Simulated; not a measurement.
Timings for Zr6RuBi2: LDA, r²SCAN and more

The system is a crystal of composition Zr6RuBi2. A relaxation of cell and atoms at the r²SCAN level (9 atoms, 6×6×10 k mesh) finished in 3.4 min, on 4 threads of an Intel Xeon Platinum 8259CL (Cascade Lake). Every run below took under five minutes.

Starting cell: 9 atoms, space group P-62m, edges of 8.017, 8.017 and 3.676 Å, angles of 90°, 90° and 120°, 22.73 Å³ per atom. Relaxations of cell and atoms, run with an electronic-structure code. Settings: a 6×6×10 k mesh; no spin polarisation. Each one ran with 4 threads of an Intel Xeon Platinum 8259CL (Cascade Lake).

Method  Basis        Relaxed volume (Å³/atom)  Gap (eV)  Wall time
LDA     PAW, 420 eV  21.36                     none      3.1 min
PBEsol  PAW, 420 eV  21.88                     none      2.1 min
r²SCAN  PAW, 500 eV  22.59                     none      3.4 min

No ratio to LDA is drawn for r²SCAN, since the runs differ in settings.

The r²SCAN run was launched with:
    dft run input.yaml --threads 4 --pin off --max-ram 10240MiB --backend cpu --events-out ev --progress --plain --runs-dir out

Each time is the wall time of a single run on a host shared with other jobs, which makes it rough. The times of the program are those of a development build of December 2026. The results hold for the settings shown, and need not be converged.
